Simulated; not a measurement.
# C3H6BF at 2 levels of theory: results, times and hardware

C3H6BF has 11 atoms, and is taken here with a charge of −1 and with spin multiplicity 2. A run at the B97M-V/6-31G level (57 basis functions) needed 7.0 s, on 4 threads of an Arm Neoverse N1. Every run below took under ten seconds.

Neighbour distances include: C–F 1.33 Å, C–C 1.34 to 1.48 Å, B–C 1.52 Å, C–H 1.09 Å. Single point with forces, run with an electronic-structure code. Settings: 6-31G (57 functions); unrestricted. B97M-V took 7.0 s on 4 threads of an Arm Neoverse N1. Result: energy −242.48849 hartree.

Another geometry was used too. Neighbour distances include: C–F 1.33 Å, C–C 1.27 to 1.54 Å, B–C 1.55 Å, C–H 0.96 to 1.27 Å. No bond of normal length joins C3H5BF and H, which come within 1.49 Å. The geometry need not be a minimum. Single point, computed with an electronic-structure code. Settings: def2-SVP (100 functions); unrestricted. revPBE took 2.4 s on 4 threads of an Arm Neoverse N1. Result: energy −242.14002 hartree.

The B97M-V/6-31G run was launched with `dft run in.yaml --threads 4 --pin off --events-out ev --progress --plain --max-ram 10444MiB`.

Times are wall-clock times, each measured once on a shared host, where other jobs can slow it. The program was a development build of December 2026, and later builds may differ in speed. Unless noted, its times include a search for a lower state from other starts. Results belong to these settings; their convergence is not shown here.
